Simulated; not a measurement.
# The cost of calculations on GeSiH6S

GeSiH6S (SMILES [SiH3][GeH2][SH]) has 9 atoms, and is taken here as neutral and with spin multiplicity 1. A run at the CCSD(T)/def2-TZVPP level (216 basis functions) finished in 87 s, on 2 threads of an Intel Xeon Platinum 8259CL (Cascade Lake). Every run below took under five minutes.

Neighbour distances include: Ge–S 2.23 Å, Ge–Si 2.38 Å, Ge–H 1.54 Å, S–H 1.34 Å. Single points, run with an electronic-structure code. Each run used 2 threads of an Intel Xeon Platinum 8259CL (Cascade Lake).

| Method | Basis | Energy (hartree) | Correlation energy (hartree) | HOMO–LUMO gap (eV) | Dipole (D) | Wall time | Notes |
| --- | --- | --- | --- | --- | --- | --- | --- |
| LDA | def2-TZVPP (216 functions) | −2762.58648 | – | 4.72 | – | 1.9 s |  |
| revPBE-D4 | def2-TZVPP (216 functions) | −2768.05996 | – | 4.92 | – | 2.8 s |  |
| B97M-V | def2-TZVPP (216 functions) | −2767.77405 | – | 5.45 | – | 12 s |  |
| r²SCAN-D4 | def2-TZVPP (216 functions) | −2768.27153 | – | 5.41 | 1.21 | 6.5 s | also forces |
| HSE06-D4 | def2-TZVPP (216 functions) | −2767.79961 | – | 6.17 | – | 5.5 s |  |
| PBE0-D4 | def2-TZVPP (216 functions) | −2767.81423 | – | 6.94 | – | 4.4 s |  |
| ωB97X-V | def2-TZVPP (216 functions) | −2768.04002 | – | 11.34 | – | 12 s |  |
| PBE-QIDH | def2-TZVPP (216 functions) | −2767.31051 | – | – | – | 8.0 s | 19 frozen orbitals |
| MP2 | def2-QZVPP (409 functions) | −2766.29087 | −0.85897 | – | – | 29 s | 19 frozen orbitals |
| RPA@PBE | def2-TZVPP (216 functions) | −2766.31376 | −1.00332 | – | – | 6.0 s | 19 frozen orbitals |
| CCSD(T) | def2-TZVPP (216 functions) | −2766.01384 | −0.64435 | – | – | 87 s | 19 frozen orbitals |

With matching settings and hardware, PBE-QIDH/def2-TZVPP took about 4.3 times as long as LDA/def2-TZVPP, RPA@PBE/def2-TZVPP about 3.2 times and CCSD(T)/def2-TZVPP about 47 times. No ratio to LDA/def2-TZVPP is drawn for r²SCAN-D4/def2-TZVPP or MP2/def2-QZVPP, since the runs differ in settings.

The CCSD(T)/def2-TZVPP run was launched with `dft run in.yaml --threads 2 --pin off --events-out ev --progress --plain --max-ram 4352MiB`.

Times are wall-clock times, each measured once on a host shared with other jobs, which makes it rough. The times of the program are those of a development build of December 2026. Unless noted, its times include a search for a lower state from other starts. Results belong to these settings; their convergence is not shown here.
